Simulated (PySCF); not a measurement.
Timings for C3H3EuO2: r²SCAN and ωB97X

C3H3EuO2 has 9 atoms, and is taken here with a charge of +2 and with spin multiplicity 1. A run at the ωB97X level (118 basis functions) needed 9.3 s in PySCF, on 2 threads of an Arm Neoverse V2, building on an earlier run.

Neighbour distances include: Eu–O 2.08 Å, Eu–C 3.16 Å, C–O 1.30 Å, C–C 1.39 Å. Single points with forces, run with PySCF 2.14.0. Settings: Eu lcecp-1-SVP with ECP52, O def2-SVP, C def2-SVP, H def2-SVP (118 functions); density fitting; 6 f electrons in the core, outside the multiplicity; started from an earlier run. Each run used 2 threads of an Arm Neoverse V2.

Method  Energy (hartree)  HOMO–LUMO gap (eV)  Wall time
r²SCAN  −301.00326        3.07                11 s
ωB97X   −301.05660        8.83                9.3 s

No ratio is drawn from the two times, because of a start from an earlier run.

The ωB97X run was launched with:
    OMP_NUM_THREADS=2 python run.py

Times are wall-clock times, each measured once on a host shared with other jobs, which makes it rough. Results belong to these settings; their convergence is not shown here.
